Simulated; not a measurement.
How long does CCSDT(Q) take for HfHO2?

HfHO2 has 4 atoms, and is taken here with a charge of +1 and with spin multiplicity 5, which need not be its ground state. A run at the CCSDT(Q)/def2-SVP level (65 basis functions) needed 89 s, on one NVIDIA H100 GPU and 2 threads of an AMD EPYC 7R13 (Zen 3).

Neighbour distances: Hf–O 1.95 Å, Hf–H 1.88 Å. Single points, run with an electronic-structure code. Settings: def2-SVP (65 functions); unrestricted; core potential.

Method    Energy (hartree)  Correlation energy (hartree)  Wall time  Hardware                                            Notes
PBE       −198.29925        –                             20 s       1 thread, AMD EPYC 7R13 (Zen 3)
B97M-V    −198.37332        –                             1.7 min    1 thread, AMD EPYC 7R13 (Zen 3)
r²SCAN    −198.37822        –                             79 s       1 thread, AMD EPYC 7R13 (Zen 3)
HF        −197.22710        –                             11 s       1 thread, AMD EPYC 7R13 (Zen 3)
B3LYP     −198.43742        –                             27 s       1 thread, AMD EPYC 7R13 (Zen 3)
PBE0      −198.24222        –                             20 s       1 thread, AMD EPYC 7R13 (Zen 3)
ωB97M-V   −198.27351        –                             44 s       1 thread, AMD EPYC 7R13 (Zen 3)
B2PLYP    −198.11555        –                             23 s       1 thread, AMD EPYC 7R13 (Zen 3)                     6 frozen orbitals
RPA@PBE   −197.81917        −0.79897                      21 s       1 thread, AMD EPYC 7R13 (Zen 3)                     6 frozen orbitals
CCSD(T)   −197.60886        −0.38176                      2.3 min    1 thread, AMD EPYC 7R13 (Zen 3)                     6 frozen orbitals
CCSDT(Q)  −197.61414        −0.38704                      89 s       1 × NVIDIA H100 + 2 threads, AMD EPYC 7R13 (Zen 3)  6 frozen orbitals

No ratio to PBE is drawn for the higher levels, because of different hardware or searches for a lower state. CCSDT(Q) lies 5.28 millihartree below CCSD(T). The T1 diagnostic reaches 0.063, so coupled cluster is less dependable here than usual.

The CCSDT(Q) run was launched with:
    dft run in.yaml --threads 2 --pin off --events-out ev --progress --plain --max-ram 16896MiB --backend cuda --devices 0, --max-vram 18GiB

Times are wall-clock times, each measured once on a shared host, where other jobs can slow it. Other jobs may have used the GPU too. The program was a development build of December 2026, and later builds may differ in speed. Unless noted, its times include a search for a lower state from other starts. The results hold for the settings shown, and need not be converged.
